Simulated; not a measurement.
# What PBE and CCSD(T) cost for C2H4BN

C2H4BN has 8 atoms, and is taken here as neutral and with spin multiplicity 1. A run at the CCSD(T)/def2-TZVPP level (180 basis functions) finished in 34 s, on 2 threads of an Arm Neoverse V1.

Neighbour distances: C–N 1.44 Å, B–N 1.36 Å, C–C 1.48 Å, C–H 1.08 Å. Single points, run with an electronic-structure code. Settings: def2-TZVPP (180 functions). Each one ran with 2 threads of an Arm Neoverse V1.

| Method | Energy (hartree) | Correlation energy (hartree) | HOMO–LUMO gap (eV) | Wall time | Notes |
| --- | --- | --- | --- | --- | --- |
| PBE-D4 | −157.95008 | – | – | 1.7 s |  |
| r²SCAN-D4 | −158.05992 | – | – | 3.2 s |  |
| B3LYP-D4 | −158.17516 | – | – | 2.0 s |  |
| PBE0-D4 | −157.96659 | – | 4.96 | 2.1 s |  |
| ωB97M-V | −158.09554 | – | – | 7.0 s |  |
| CCSD(T) | −157.81153 | −0.66389 | – | 34 s | 4 frozen orbitals |

At the same numerical settings on the same kind of machine, r²SCAN-D4 took about 1.9 times as long as PBE-D4, ωB97M-V about 4.1 times and CCSD(T) about 20 times.

The CCSD(T) run was launched with `dft run in.yaml --threads 2 --pin off --events-out ev --progress --plain --max-ram 4352MiB`.

Times are wall-clock times, each measured once on a shared host, where other jobs can slow it. The program was a development build of December 2026, and later builds may differ in speed. Unless noted, its times include a search for a lower state from other starts. The results hold for the settings shown, and need not be converged.
